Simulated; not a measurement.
# C2CuNO: results and run times by method

C2CuNO has 5 atoms, and is taken here as neutral and with spin multiplicity 1. A run at the CCSD(T)/def2-TZVPP level (188 basis functions) needed 35 s, on 4 threads of an AMD EPYC 7B13 (Zen 3), building on an earlier run.

Neighbour distances: Cu–C 1.84 to 1.87 Å, C–O 1.13 Å, C–N 1.16 Å. Single points, computed with an electronic-structure code. Settings: no search from other starts. Each one ran with 4 threads of an AMD EPYC 7B13 (Zen 3).

| Method | Basis | Energy (hartree) | Correlation energy (hartree) | HOMO–LUMO gap (eV) | Wall time | Notes |
| --- | --- | --- | --- | --- | --- | --- |
| BLYP-D4 | def2-TZVP (169 functions) | −1846.89695 | – | 3.21 | 1.2 s | started from an earlier run |
| PBE-D4 | def2-TZVP (169 functions) | −1846.34777 | – | 3.16 | 1.1 s | started from an earlier run |
| r²SCAN-D4 | def2-TZVP (169 functions) | −1846.69305 | – | 3.52 | 1.9 s | started from an earlier run |
| HF | STO-3G (38 functions) | −1822.64640 | – | 6.55 | 1.4 s |  |
| B3LYP-D4 | def2-TZVP (169 functions) | −1846.86559 | – | 5.00 | 1.3 s | started from an earlier run |
| LC-ωPBE | def2-TZVP (169 functions) | −1846.44724 | – | 10.69 | 1.3 s | started from an earlier run |
| ωB97M-V | def2-TZVP (169 functions) | −1846.67230 | – | 10.01 | 3.9 s | started from an earlier run |
| PBE-QIDH | def2-TZVP (169 functions) | −1846.00997 | – | – | 2.7 s | 13 frozen orbitals; started from an earlier run |
| MP2 | def2-TZVP (169 functions) | −1845.24076 | −1.16432 | – | 1.7 s | 13 frozen orbitals; started from an earlier run |
| RPA@PBE | def2-TZVP (169 functions) | −1845.59690 | −1.61632 | – | 2.4 s | 13 frozen orbitals; started from an earlier run |
| CCSD(T) | def2-TZVPP (188 functions) | −1845.29586 | −1.21865 | – | 35 s | 13 frozen orbitals; started from an earlier run |

No ratio to PBE-D4/def2-TZVP is drawn for the higher levels, because of different settings or a start from an earlier run.

The CCSD(T)/def2-TZVPP run was launched with `dft run in.yaml --threads 4 --pin off --events-out ev --progress --plain --max-ram 3916MiB`.

Each time is the wall time of a single run on a host shared with other jobs, which makes it rough. The times of the program are those of a development build of December 2026. Results belong to these settings; their convergence is not shown here.
